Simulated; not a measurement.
# CuBr2 at 10 levels of theory: results, times and hardware

CuBr2 has 3 atoms, and is taken here with a charge of −1 and with spin multiplicity 1. A run at the CCSD(T)/def2-TZVPPD level (181 basis functions) took 39 s, on 2 threads of an Arm Neoverse V2, building on an earlier run.

Neighbour distances: Cu–Br 2.27 Å. Single points, run with an electronic-structure code. Settings: no search from other starts; started from an earlier run. Each one ran with 2 threads of an Arm Neoverse V2.

| Method | Basis | Energy (hartree) | Correlation energy (hartree) | HOMO–LUMO gap (eV) | Wall time | Notes |
| --- | --- | --- | --- | --- | --- | --- |
| PBE-D4 | def2-TZVPD (162 functions) | −6788.05285 | – | 3.51 | 2.2 s |  |
| r²SCAN-D4 | def2-TZVPD (162 functions) | −6789.02597 | – | 4.08 | 4.6 s |  |
| HF | def2-TZVPD (162 functions) | −6783.97969 | – | 9.99 | 2.5 s |  |
| PBE0-D4 | def2-TZVPD (162 functions) | −6788.22800 | – | 5.65 | 4.8 s |  |
| r²SCAN0-D4 | def2-TZVPD (162 functions) | −6788.97172 | – | 6.07 | 7.5 s |  |
| r²SCANh-D4 | def2-TZVPD (162 functions) | −6789.00337 | – | 4.92 | 6.5 s |  |
| PBE-QIDH | def2-TZVPD (162 functions) | −6787.32780 | – | – | 6.5 s | 27 frozen orbitals |
| MP2 | def2-TZVPD (162 functions) | −6784.98159 | −1.00191 | – | 3.3 s | 27 frozen orbitals |
| RPA@PBE | def2-TZVPD (162 functions) | −6785.25934 | −1.35440 | – | 4.5 s | 27 frozen orbitals |
| CCSD(T) | def2-TZVPPD (181 functions) | −6785.03980 | −1.05914 | – | 39 s | 27 frozen orbitals |

No ratio to PBE-D4/def2-TZVPD is drawn for the higher levels, because of different settings or a start from an earlier run.

The CCSD(T)/def2-TZVPPD run was launched with `dft run in.yaml --threads 2 --pin off --events-out ev --progress --plain --max-ram 4352MiB`.

Each time is the wall time of a single run on a shared host, where other jobs can slow it. The times of the program are those of a development build of December 2026. Results belong to these settings; their convergence is not shown here.
